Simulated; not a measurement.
# The cost of calculations on CH5AlCaO

CH5AlCaO has 9 atoms, and is taken here as neutral and with spin multiplicity 1. A run at the CCSD(T)/def2-TZVP level (165 basis functions) finished in 37 s, on 2 threads of an Arm Neoverse V2. Every run below took under a minute.

Neighbour distances include: Ca–Al 2.67 Å, Ca–O 2.20 Å, Ca–C 2.32 Å, Al–O 1.90 Å. Single points, run with an electronic-structure code. Hardware for each run: 2 threads of an Arm Neoverse V2.
- PBE0 (def2-TZVPD, 201 functions; also forces): 6.0 s; energy −1036.03516 hartree, HOMO–LUMO gap 3.03 eV, dipole 8.02 D
- CCSD(T) (def2-TZVP, 165 functions; 12 frozen orbitals): 37 s; energy −1035.19326 hartree, correlation energy −0.78849 hartree

No cost ratio is given, since the runs differ in settings.

The CCSD(T)/def2-TZVP run was launched with `dft run input.yaml --threads 2 --pin off --max-ram 4350MiB --events-out events.jsonl --progress --plain --runs-dir runs`.

Each time is the wall time of a single run on a host shared with other jobs, which makes it rough. The times of the program are those of a development build of December 2026. Unless noted, its times include a search for a lower state from other starts. Results belong to these settings; their convergence is not shown here.
